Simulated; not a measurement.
# What PBE and HSE06 cost for CaSb2O6

The system is a crystal of composition CaSb2O6. A run at the HSE06 level (9 atoms, 6×6×4 k mesh) needed 86 s, on one NVIDIA H100 GPU and 2 threads of an AMD EPYC 7R13 (Zen 3). Every run below took under five minutes.

Cell: 9 atoms, space group P-31m, edges of 5.257, 5.257 and 5.030 Å, angles of 90°, 90° and 120°, 13.38 Å³ per atom. Single points with forces, stress and bands on a path, run with an electronic-structure code. Settings: no spin polarisation.

| Method | Basis | k mesh | Gap (eV) | Pressure (GPa) | Largest force (eV/Å) | Wall time | Hardware | Notes |
| --- | --- | --- | --- | --- | --- | --- | --- | --- |
| PBE | PAW, 420 eV | 6×6×6 | 3.08 | 6.4 | 0.540 | 12 s | 2 threads, AMD EPYC 7R13 (Zen 3) |  |
| r²SCAN | PAW, 500 eV | 6×6×6 | 3.68 | 0.0 | 0.002 | 13 s | 2 threads, AMD EPYC 7R13 (Zen 3) |  |
| HSE06 | PAW, 420 eV | 6×6×4 | 4.78 | −1.3 | 0.289 | 86 s | 1 × NVIDIA H100 + 2 threads, AMD EPYC 7R13 (Zen 3) | also fields on a grid |
| PBE0 | PAW, 420 eV | 6×6×4 | 5.52 | −1.3 | 0.290 | 93 s | 1 × NVIDIA H100 + 2 threads, AMD EPYC 7R13 (Zen 3) |  |

No ratio to PBE is drawn for r²SCAN, HSE06 or PBE0, since the runs differ in hardware or settings.

Starting cell: 9 atoms, space group P-31m, edges of 5.317, 5.317 and 5.096 Å, angles of 90°, 90° and 120°, 13.86 Å³ per atom. Relaxations of cell and atoms, run with an electronic-structure code. Settings: a 6×6×6 k mesh; no spin polarisation. Hardware for each run: 1 thread of an Arm Neoverse V2.

| Method | Basis | Relaxed volume (Å³/atom) | Gap (eV) | Wall time |
| --- | --- | --- | --- | --- |
| PBE | PAW, 420 eV | 13.91 | 2.74 | 33 s |
| r²SCAN | PAW, 500 eV | 13.37 | 3.68 | 1.8 min |

No ratio is drawn from the two times, since the runs differ in settings.

The r²SCAN (relaxation) run was launched with `dft run input.yaml --threads 1 --pin off --max-ram 2560MiB --backend cpu --events-out ev --progress --plain --runs-dir out`.

Times are wall-clock times, each measured once on a host shared with other jobs, which makes it rough. Other jobs may have used the GPU too. The times of the program are those of a development build of December 2026. Gaps are read on the k mesh, which can miss the band edges. Results belong to these settings; their convergence is not shown here.
